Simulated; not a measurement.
# C2H6FNZn at 2 levels of theory: results, times and hardware

C2H6FNZn has 11 atoms, and is taken here as neutral and with spin multiplicity 1. A run at the r²SCAN-D4/def2-SVP level (117 basis functions) took 2.7 s, on 2 threads of an Intel Xeon Platinum 8488C (Sapphire Rapids). Every run below took under ten seconds.

Neighbour distances: Zn–N 1.83 Å, Zn–C 2.03 Å, C–F 1.39 Å, C–H 1.08 to 1.09 Å. No bond of normal length joins CH3NZn and CH3F, which come within 2.26 Å. Single points, run with an electronic-structure code. Hardware for each run: 2 threads of an Intel Xeon Platinum 8488C (Sapphire Rapids).
- r²SCAN-D4 (def2-SVP, 117 functions; no search from other starts): 2.7 s; energy −2013.01270 hartree
- HF (STO-3G, 44 functions): 1.8 s; energy −1987.19136 hartree

No cost ratio is given, since the runs differ in settings.

The r²SCAN-D4/def2-SVP run was launched with `dft run input.yaml --threads 2 --pin off --max-ram 5220MiB --events-out events.jsonl --progress --plain --runs-dir runs`.

Times are wall-clock times, each measured once on a shared host, where other jobs can slow it. The times of the program are those of a development build of December 2026. Unless noted, its times include a search for a lower state from other starts. Results belong to these settings; their convergence is not shown here.
